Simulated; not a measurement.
Timings for HfH3OCl3: BLYP and PBE0

HfH3OCl3 has 8 atoms, and is taken here as neutral and with spin multiplicity 1. A geometry optimisation at the PBE0-D4/def2-SVP level (115 basis functions) finished in 3.4 min, on 2 threads of an Arm Neoverse N1. Every run below took under five minutes.

Neighbour distances at the start include: Hf–Cl 2.34 to 2.35 Å, Hf–O 1.89 Å, Hf–H 1.85 Å, Cl–H 1.34 Å. No bond of normal length joins HfH2OCl2 and HCl, which come within 1.86 Å. Geometry optimisation, run with an electronic-structure code. Settings: def2-SVP (115 functions); core potential. PBE0-D4 took 3.4 min on 2 threads of an Arm Neoverse N1. Result: energy −1504.89582 hartree, dipole 3.11 D.

Neighbour distances at the start include: Hf–Cl 2.37 Å, Hf–O 1.91 Å, Hf–H 1.86 Å, Cl–H 1.34 Å. No bond of normal length joins HfH2OCl2 and HCl, which come within 1.85 Å. Geometry optimisation, run with an electronic-structure code. Settings: def2-SVP (115 functions); core potential. BLYP took 38 s on 4 threads of an Arm Neoverse V1. Result: energy −1505.32287 hartree, dipole 2.44 D.

The PBE0-D4 run was launched with:
    dft run input.yaml --threads 2 --pin off --max-ram 3072MiB --backend cpu --events-out ev --progress --plain --runs-dir out

Each time is the wall time of a single run on a shared host, where other jobs can slow it. The program was a development build of December 2026, and later builds may differ in speed. Unless noted, its times include a search for a lower state from other starts. Results belong to these settings; their convergence is not shown here.
